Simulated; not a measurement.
# Timings for Cu2Zn5: PBE, RPA@PBE and more

Cu2Zn5 has 7 atoms, and is taken here as neutral and with spin multiplicity 1. A run at the RPA@PBE/def2-SVP level (217 basis functions) finished in 28 s, on 4 threads of an Arm Neoverse N1, building on an earlier run.

Neighbour distances: Zn–Zn 2.63 to 2.73 Å, Cu–Zn 2.44 to 3.00 Å, Cu–Cu 2.36 Å. Single points, computed with an electronic-structure code. Settings: no search from other starts. Each run used 4 threads of an Arm Neoverse N1.

| Method | Basis | Energy (hartree) | Correlation energy (hartree) | HOMO–LUMO gap (eV) | Wall time | Notes |
| --- | --- | --- | --- | --- | --- | --- |
| PBE-D4 | def2-SVP (217 functions) | −12174.52308 | – | 1.47 | 9.0 s | started from an earlier run |
| r²SCAN-D4 | def2-TZVP (330 functions) | −12178.04249 | – | 1.65 | 41 s | started from an earlier run |
| HF | STO-3G (126 functions) | −12027.41286 | – | 6.66 | 83 s |  |
| PBE0-D4 | def2-SVP (217 functions) | −12174.62827 | – | 2.59 | 25 s | started from an earlier run |
| MP2 | def2-SVP (217 functions) | −12167.37984 | −2.21034 | – | 25 s | 63 frozen orbitals; started from an earlier run |
| RPA@PBE | def2-SVP (217 functions) | −12167.77709 | −2.76019 | – | 28 s | 63 frozen orbitals; started from an earlier run |

No ratio to PBE-D4/def2-SVP is drawn for the higher levels, because of different settings or a start from an earlier run.

The RPA@PBE/def2-SVP run was launched with `dft run in.yaml --threads 4 --pin off --events-out ev --progress --plain --max-ram 8704MiB`.

Each time is the wall time of a single run on a shared host, where other jobs can slow it. The times of the program are those of a development build of December 2026. The results hold for the settings shown, and need not be converged.
